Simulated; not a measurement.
Timings for BGeH3Cl: PBE, CCSD(T) and more

BGeH3Cl has 6 atoms, and is taken here with a charge of +1 and with spin multiplicity 1. A run at the CCSD(T)/def2-TZVPP level (163 basis functions) took 36 s, on 2 threads of an Arm Neoverse V2. Every run below took under a minute.

Neighbour distances: Ge–Cl 2.46 Å, B–Ge 2.12 Å, Cl–H 1.30 Å, B–H 1.19 Å. Single points, computed with an electronic-structure code. Settings: def2-TZVPP (163 functions). Each one ran with 2 threads of an Arm Neoverse V2.

Method     Energy (hartree)  Correlation energy (hartree)  HOMO–LUMO gap (eV)  Wall time  Notes
PBE-D4     −2562.98658       –                             –                   1.7 s
r²SCAN-D4  −2563.46631       –                             –                   4.0 s
B3LYP-D4   −2563.61114       –                             –                   3.3 s
PBE0-D4    −2563.08109       –                             3.96                3.5 s
ωB97M-V    −2563.37520       –                             –                   9.5 s
CCSD(T)    −2561.57010       −0.56624                      –                   36 s       15 frozen orbitals

At the same numerical settings on the same kind of machine, r²SCAN-D4 took about 2.3 times as long as PBE-D4, ωB97M-V about 5.6 times and CCSD(T) about 21 times.

The CCSD(T) run was launched with:
    dft run in.yaml --threads 2 --pin off --events-out ev --progress --plain --max-ram 4352MiB

Times are wall-clock times, each measured once on a host shared with other jobs, which makes it rough. The program was a development build of December 2026, and later builds may differ in speed. Unless noted, its times include a search for a lower state from other starts. Results belong to these settings; their convergence is not shown here.
